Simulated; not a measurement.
# How long does CCSD(T) take for C3H3F?

C3H3F has 7 atoms, and is taken here as neutral and with spin multiplicity 1. A run at the CCSD(T)/def2-TZVPP level (166 basis functions) took 25 s, on 2 threads of an Arm Neoverse V2. Every run below took under a minute.

Neighbour distances: C–C 1.27 to 1.32 Å, F–H 0.95 Å, C–H 1.09 Å. No bond of normal length joins C3H2 and HF, which come within 1.80 Å. Single points, run with an electronic-structure code. Settings: def2-TZVPP (166 functions). Each run used 2 threads of an Arm Neoverse V2.

| Method | Energy (hartree) | Correlation energy (hartree) | HOMO–LUMO gap (eV) | Wall time | Notes |
| --- | --- | --- | --- | --- | --- |
| PBE-D4 | −215.63451 | – | – | 1.1 s |  |
| r²SCAN-D4 | −215.76285 | – | – | 1.9 s |  |
| B3LYP-D4 | −215.89578 | – | – | 1.3 s |  |
| PBE0-D4 | −215.63653 | – | 3.98 | 1.4 s |  |
| ωB97M-V | −215.80432 | – | – | 4.2 s |  |
| CCSD(T) | −215.47498 | −0.76254 | – | 25 s | 4 frozen orbitals |

At the same numerical settings on the same kind of machine, r²SCAN-D4 took about 1.8 times as long as PBE-D4, ωB97M-V about 4.0 times and CCSD(T) about 24 times.

The CCSD(T) run was launched with `dft run in.yaml --threads 2 --pin off --events-out ev --progress --plain --max-ram 4352MiB`.

Times are wall-clock times, each measured once on a host shared with other jobs, which makes it rough. The times of the program are those of a development build of December 2026. Unless noted, its times include a search for a lower state from other starts. The results hold for the settings shown, and need not be converged.
